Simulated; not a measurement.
How long does CCSD(T) take for C2H2Br2?

C2H2Br2 (SMILES BrC=CBr) has 6 atoms, and is taken here as neutral and with spin multiplicity 1. A run at the CCSD(T)/def2-QZVPP level (352 basis functions) took 15 s, on one NVIDIA H100 GPU and 2 threads of an AMD EPYC 7R13 (Zen 3).

Neighbour distances: C–Br 1.86 Å, C–C 1.32 Å, C–H 1.08 Å. Single points, computed with an electronic-structure code.

Method     Basis                       Energy (hartree)  Correlation energy (hartree)  HOMO–LUMO gap (eV)  Dipole (D)  Wall time  Hardware                                            Notes
LDA        def2-TZVPP (186 functions)  −5217.89560       –                             4.53                –           1.7 s      2 threads, AMD EPYC 7R13 (Zen 3)
revPBE-D4  def2-TZVPP (186 functions)  −5225.28329       –                             4.61                –           3.1 s      2 threads, AMD EPYC 7R13 (Zen 3)
B97M-V     def2-TZVPP (186 functions)  −5224.80426       –                             5.12                –           11 s       2 threads, AMD EPYC 7R13 (Zen 3)
r²SCAN-D4  def2-TZVPP (186 functions)  −5225.65136       –                             4.98                1.67        6.5 s      2 threads, AMD EPYC 7R13 (Zen 3)                    also forces
BHLYP-D4   def2-TZVPP (186 functions)  −5225.66468       –                             8.71                –           5.0 s      2 threads, AMD EPYC 7R13 (Zen 3)
HSE06-D4   def2-TZVPP (186 functions)  −5225.04630       –                             5.87                –           5.5 s      2 threads, AMD EPYC 7R13 (Zen 3)
PBE0-D4    def2-TZVPP (186 functions)  −5225.04196       –                             6.65                –           4.7 s      2 threads, AMD EPYC 7R13 (Zen 3)
B2PLYP     def2-TZVPP (186 functions)  −5224.89117       –                             –                   –           7.5 s      2 threads, AMD EPYC 7R13 (Zen 3)                    20 frozen orbitals
RPA@PBE    def2-TZVPP (186 functions)  −5223.00443       −1.32883                      –                   –           4.2 s      2 threads, AMD EPYC 7R13 (Zen 3)                    20 frozen orbitals
CCSD(T)    def2-TZVPP (186 functions)  −5222.65597       −0.92931                      –                   –           2.5 s      1 × NVIDIA H100 + 2 threads, AMD EPYC 7R13 (Zen 3)  20 frozen orbitals
CCSD(T)    def2-QZVPP (352 functions)  −5223.37375       −1.54493                      –                   –           15 s       1 × NVIDIA H100 + 2 threads, AMD EPYC 7R13 (Zen 3)  20 frozen orbitals

No ratio to LDA/def2-TZVPP is drawn for the higher levels, because of different hardware or settings or possibly different loads on the hosts.

The CCSD(T)/def2-QZVPP run was launched with:
    dft run in.yaml --threads 2 --pin off --events-out ev --progress --plain --max-ram 22528MiB --backend cuda --devices 0, --max-vram 18GiB

Times are wall-clock times, each measured once on a host shared with other jobs, which makes it rough. Other jobs may have used the GPU too. The program was a development build of December 2026, and later builds may differ in speed. Unless noted, its times include a search for a lower state from other starts. The results hold for the settings shown, and need not be converged.
